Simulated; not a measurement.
# SnNH5Cl: results and run times by method

SnNH5Cl has 8 atoms, and is taken here as neutral and with spin multiplicity 2. A geometry optimisation at the PBE0-D4/def2-SVP level (83 basis functions) took 23 s, on 2 threads of an Intel Xeon 6975P-C (Granite Rapids). Every run below took under a minute.

Neighbour distances at the start: Sn–Cl 2.40 Å, Sn–H 1.71 Å, N–H 1.02 Å. No bond of normal length joins SnH3Cl and NH2, which come within 2.88 Å. Geometry optimisation, computed with an electronic-structure code. Settings: def2-SVP (83 functions); unrestricted; core potential. PBE0-D4 took 23 s on 2 threads of an Intel Xeon 6975P-C (Granite Rapids). Result: energy −731.78662 hartree, dipole 5.05 D.

Neighbour distances at the start: Sn–Cl 2.40 Å, Sn–H 1.72 Å, N–H 1.05 Å. No bond of normal length joins SnH3Cl and NH2, which come within 2.93 Å. Geometry optimisation, computed with an electronic-structure code. Settings: def2-SVP (83 functions); unrestricted; core potential. PBE took 31 s on 2 threads of an Arm Neoverse V1. Result: energy −731.72069 hartree, dipole 4.75 D.

The PBE0-D4 run was launched with `dft run input.yaml --threads 2 --pin off --max-ram 3072MiB --backend cpu --events-out ev --progress --plain --runs-dir out`.

Each time is the wall time of a single run on a host shared with other jobs, which makes it rough. The program was a development build of December 2026, and later builds may differ in speed. Unless noted, its times include a search for a lower state from other starts. The results hold for the settings shown, and need not be converged.
